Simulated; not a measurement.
# How long does CCSD(T) take for CH3AlN?

CH3AlN (SMILES [CH+]=[N][AlH2]) has 6 atoms, and is taken here with a charge of +1 and with spin multiplicity 1. A run at the CCSD(T)/def2-TZVPP level (146 basis functions) needed 9.5 s, on 2 threads of an Arm Neoverse V1. Every run below took under ten seconds.

Neighbour distances: Al–N 1.96 Å, C–N 1.14 Å, Al–H 1.55 Å, C–H 1.08 Å. Single points, run with an electronic-structure code. Settings: def2-TZVPP (146 functions). Each run used 2 threads of an Arm Neoverse V1.

| Method | Energy (hartree) | Correlation energy (hartree) | HOMO–LUMO gap (eV) | Wall time | Notes |
| --- | --- | --- | --- | --- | --- |
| PBE-D4 | −336.58690 | – | – | 1.1 s |  |
| r²SCAN-D4 | −336.75807 | – | – | 2.9 s |  |
| B3LYP-D4 | −336.87684 | – | – | 1.6 s |  |
| PBE0-D4 | −336.61259 | – | 6.55 | 1.4 s |  |
| ωB97M-V | −336.79362 | – | – | 4.8 s |  |
| CCSD(T) | −336.22234 | −0.44275 | – | 9.5 s | 7 frozen orbitals |

On like hardware and at like settings, r²SCAN-D4 took about 2.5 times as long as PBE-D4, ωB97M-V about 4.2 times and CCSD(T) about 8.3 times.

The CCSD(T) run was launched with `dft run in.yaml --threads 2 --pin off --events-out ev --progress --plain --max-ram 4352MiB`.

Each time is the wall time of a single run on a shared host, where other jobs can slow it. The program was a development build of December 2026, and later builds may differ in speed. Unless noted, its times include a search for a lower state from other starts. Results belong to these settings; their convergence is not shown here.
